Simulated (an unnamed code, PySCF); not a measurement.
# The cost of calculations on ClF3

ClF3 has 4 atoms, and is taken here as neutral and with spin multiplicity 3, which need not be its ground state. A run at the B3LYP-D4/def2-TZVP level (130 basis functions) needed 84 s in PySCF, on 2 threads of an Arm Neoverse V2.

Neighbour distances: Cl–F 1.62 to 1.72 Å. Single point, run with PySCF 2.14.0. Settings: def2-TZVP (130 functions); unrestricted; density fitting. B3LYP-D4 took 84 s on 2 threads of an Arm Neoverse V2. Result: energy −759.57225 hartree, dipole 1.00 D.

Another geometry was used too. Neighbour distances: Cl–F 1.64 to 1.81 Å. The geometry need not be a minimum. Single point with forces, run with the unnamed code. Settings: 6-31G* (60 functions); unrestricted; LDA. Result: energy −756.01912 hartree, dipole 1.58 D.

The B3LYP-D4/def2-TZVP run was launched with `python input.py`.

Times are wall-clock times, each measured once on a host shared with other jobs, which makes it rough. The unnamed code was a development build of December 2026. The results hold for the settings shown, and need not be converged.
